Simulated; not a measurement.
# How long does r²SCAN take for Si16C2NH19O40?

The system is a slab of composition Si16C2NH19O40. A run at the r²SCAN level (78 atoms, 2×2×1 k mesh) took 64 s, on 8 threads of an Intel Xeon Platinum 8488C (Sapphire Rapids). Every run below took under five minutes.

Cell: 78 atoms, edges of 9.832, 9.832 and 27.513 Å, angles of 90°, 90° and 120°. Single points with forces, computed with an electronic-structure code. Settings: a 2×2×1 k mesh; no spin polarisation. Each one ran with 8 threads of an Intel Xeon Platinum 8488C (Sapphire Rapids).

| Method | Basis | Gap (eV) | Largest force (eV/Å) | Wall time |
| --- | --- | --- | --- | --- |
| LDA | PAW, 420 eV | 5.43 | 0.758 | 29 s |
| PBE | PAW, 420 eV | 5.61 | 0.144 | 25 s |
| r²SCAN | PAW, 500 eV | 6.32 | 0.990 | 64 s |

No ratio to PBE is drawn for r²SCAN, since the runs differ in settings.

The r²SCAN run was launched with `dft run input.yaml --threads 8 --pin off --max-ram 16384MiB --backend cpu --events-out ev --progress --plain --runs-dir out`.

Each time is the wall time of a single run on a shared host, where other jobs can slow it. The times of the program are those of a development build of December 2026. Gaps lie between the cell's highest filled and lowest empty level on the k mesh. The results hold for the settings shown, and need not be converged.
